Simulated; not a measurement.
The cost of calculations on C17H29O4P

C17H29O4P (SMILES O=P(O)(O)CCCCCCCCCCCOc1ccccc1) has 51 atoms, and is taken here as neutral and with spin multiplicity 3, which need not be its ground state. A run at the PBE0-D4/def2-TZVP level (862 basis functions) needed 15 s, on one NVIDIA H100 GPU and 2 threads of an AMD EPYC 7R13 (Zen 3). Every run below took under a minute.

Neighbour distances include: P–O 1.49 to 1.63 Å, C–P 1.80 Å, C–O 1.36 to 1.42 Å, C–C 1.39 to 1.54 Å. Single points, computed with an electronic-structure code. Settings: def2-TZVP (862 functions); unrestricted; no search from other starts; density fitting. Each run used one NVIDIA H100 GPU and 2 threads of an AMD EPYC 7R13 (Zen 3).

Method   Energy (hartree)  Wall time  Notes
PBE-D4   −1306.54057       12 s       started from an earlier run
PBE0-D4  −1306.66035       15 s

No cost ratio is given, since the runs differ in settings.

The PBE0-D4 run was launched with:
    dft run in.yaml --threads 2 --pin off --events-out ev --progress --plain --max-ram 20480MiB --backend cuda --devices 0, --max-vram 18GiB

Times are wall-clock times, each measured once on a shared host, where other jobs can slow it. Other jobs may have used the GPU too. The program was a development build of December 2026, and later builds may differ in speed. The results hold for the settings shown, and need not be converged.
